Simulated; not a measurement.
# C6 at 6 levels of theory: results, times and hardware

C6 has 6 atoms, and is taken here as neutral and with spin multiplicity 1. A run at the CCSD(T)/def2-TZVPP level (186 basis functions) finished in 2.3 min, on 2 threads of an Arm Neoverse V1, building on an earlier run.

Neighbour distances: C–C 1.28 to 1.30 Å. Single points, computed with an electronic-structure code. Settings: no search from other starts; started from an earlier run. Each one ran with 2 threads of an Arm Neoverse V1.
- PBE-D4 (def2-TZVP, 186 functions; also forces): 17 s; energy −228.04014 hartree, dipole 0.02 D
- r²SCAN-D4 (def2-TZVP, 186 functions): 69 s; energy −228.18026 hartree
- PBE0-D4 (def2-TZVP, 186 functions): 24 s; energy −228.02310 hartree, HOMO–LUMO gap 1.44 eV
- r²SCANh-D4 (def2-TZVP, 186 functions): 46 s; energy −228.15919 hartree, HOMO–LUMO gap 0.58 eV
- PBE-QIDH (def2-TZVP, 186 functions; 6 frozen orbitals): 25 s; energy −227.95702 hartree
- CCSD(T) (def2-TZVPP, 186 functions; 6 frozen orbitals): 2.3 min; energy −227.79971 hartree, correlation energy −0.90999 hartree

No ratio to PBE-D4/def2-TZVP is drawn for the higher levels, since the runs differ in settings.

The CCSD(T)/def2-TZVPP run was launched with `dft run in.yaml --threads 2 --pin off --events-out ev --progress --plain --max-ram 4352MiB`.

Times are wall-clock times, each measured once on a host shared with other jobs, which makes it rough. The times of the program are those of a development build of December 2026. The results hold for the settings shown, and need not be converged.
